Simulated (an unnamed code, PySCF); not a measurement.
# C4H8BNSi at 6 levels of theory: results, times and hardware

C4H8BNSi (SMILES B[SiH2]n1cccc1) has 15 atoms, and is taken here as neutral and with spin multiplicity 1. A run at the CCSD(T)/def2-SVP level (142 basis functions) finished in 25 s in the unnamed code, on 4 threads of an Arm Neoverse V1.

Neighbour distances include: Si–N 1.77 Å, B–Si 1.96 Å, C–N 1.37 Å, C–C 1.36 to 1.41 Å. NMR calculations, run with PySCF 2.14.0 (with in-house routines). Settings: density fitting. Hardware for each run: 1 thread of an Intel Xeon Platinum 8488C (Sapphire Rapids).

| Method | Basis | Mean C shielding (ppm) | Mean H shielding (ppm) | HOMO–LUMO gap (eV) | Notes |
| --- | --- | --- | --- | --- | --- |
| PW91 | pcSseg-1 (166 functions) | 59.7 | 24.32 | 1.35 |  |
| revPBE | 6-31++G** (178 functions) | 84.3 | 24.48 | 1.36 | also field gradients and a triplet excitation |
| PBE0 | pcSseg-1 (166 functions) | 63.7 | 24.36 | 3.24 | also field gradients and a triplet excitation |

No ratio to PW91/pcSseg-1 is drawn for PBE0/pcSseg-1, since the runs differ in settings.

Another geometry was used too. Neighbour distances include: Si–N 1.78 Å, B–Si 2.00 Å, C–N 1.39 Å, C–C 1.38 to 1.43 Å. Single points, run with the unnamed code. Each run used 4 threads of an Arm Neoverse V1.

| Method | Basis | Energy (hartree) | Correlation energy (hartree) | Wall time | Notes |
| --- | --- | --- | --- | --- | --- |
| MP2 | def2-TZVPP (340 functions) | −525.32066 | −1.06153 | 9.6 s | 11 frozen orbitals |
| CCSD(T) | def2-SVP (142 functions) | −524.86395 | −0.96635 | 25 s | 11 frozen orbitals |

No ratio is drawn from the two times, since the runs differ in settings.

Another geometry was used too. Neighbour distances include: Si–N 1.76 Å, B–Si 1.96 Å, C–N 1.37 Å, C–C 1.36 to 1.42 Å. Single point, computed with the unnamed code. Settings: def2-SVP (142 functions); no search from other starts. r²SCAN-D4 took 2.2 s on 4 threads of an Arm Neoverse V1. Result: energy −525.85526 hartree.

The CCSD(T)/def2-SVP run was launched with `dft run input.yaml --threads 4 --pin off --max-ram 7830MiB --events-out events.jsonl --progress --plain --runs-dir runs`.

Each time is the wall time of a single run on a shared host, where other jobs can slow it. The times of the unnamed code are those of a development build of December 2026. Unless noted, its times include a search for a lower state from other starts. Results belong to these settings; their convergence is not shown here.
